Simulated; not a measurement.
The cost of calculations on CH2OSSi

CH2OSSi has 6 atoms, and is taken here as neutral and with spin multiplicity 1. A run at the CCSD(T)/def2-TZVPP level (174 basis functions) took 40 s, on 2 threads of an Arm Neoverse V2.

Neighbour distances include: Si–S 1.95 Å, Si–C 1.81 Å, C–O 1.34 Å, O–H 0.96 Å. The geometry need not be a minimum. Single points, run with an electronic-structure code. Settings: def2-TZVPP (174 functions). Each one ran with 2 threads of an Arm Neoverse V2.

Method     Energy (hartree)  Correlation energy (hartree)  HOMO–LUMO gap (eV)  Wall time  Notes
PBE-D4     −801.79088        –                             –                   1.8 s
r²SCAN-D4  −802.11202        –                             –                   4.7 s
B3LYP-D4   −802.26715        –                             –                   2.9 s
PBE0-D4    −801.83680        –                             3.53                2.9 s
ωB97M-V    −802.14004        –                             –                   9.0 s
CCSD(T)    −801.08644        −0.74318                      –                   40 s       12 frozen orbitals

On like hardware and at like settings, r²SCAN-D4 took about 2.6 times as long as PBE-D4, ωB97M-V about 5.0 times and CCSD(T) about 22 times.

The CCSD(T) run was launched with:
    dft run in.yaml --threads 2 --pin off --events-out ev --progress --plain --max-ram 4352MiB

Each time is the wall time of a single run on a host shared with other jobs, which makes it rough. The times of the program are those of a development build of December 2026. Unless noted, its times include a search for a lower state from other starts. The results hold for the settings shown, and need not be converged.
